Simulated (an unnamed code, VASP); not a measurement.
ZrRu2Ga at 2 levels of theory: results, times and hardware

The system is a crystal of composition ZrRu2Ga. A relaxation of cell and atoms at the r²SCAN level (4 atoms, 12×12×12 k mesh) needed 1.9 min in the unnamed code, on 1 thread of an Arm Neoverse V1.

Starting cell: 4 atoms, space group Fm-3m, edges of 4.455 Å, angles of 60°, 15.63 Å³ per atom. Relaxation of cell and atoms, run with the unnamed code. Settings: plane waves to 500 eV with PAW; a 12×12×12 k mesh; no spin polarisation. r²SCAN took 1.9 min on 1 thread of an Arm Neoverse V1. Result: relaxed volume 15.33 Å³/atom, no gap.

The cell is the same as at the start above. Single point with fields on a grid, run with VASP 6.6.1. Settings: plane waves to 500 eV with PAW (Ga_d, Ru_pv, Zr_sv); a 6×6×6 k mesh; no spin polarisation; PBE with 1 MPI rank on an AMD EPYC 9R14 (Zen 4). Result: no gap, pressure 0.0 GPa.

The r²SCAN run was launched with:
    dft run input.yaml --threads 1 --pin off --max-ram 2560MiB --backend cpu --events-out ev --progress --plain --runs-dir out

Times are wall-clock times, each measured once on a shared host, where other jobs can slow it. The unnamed code was a development build of December 2026, and later builds may differ in speed. The results hold for the settings shown, and need not be converged.
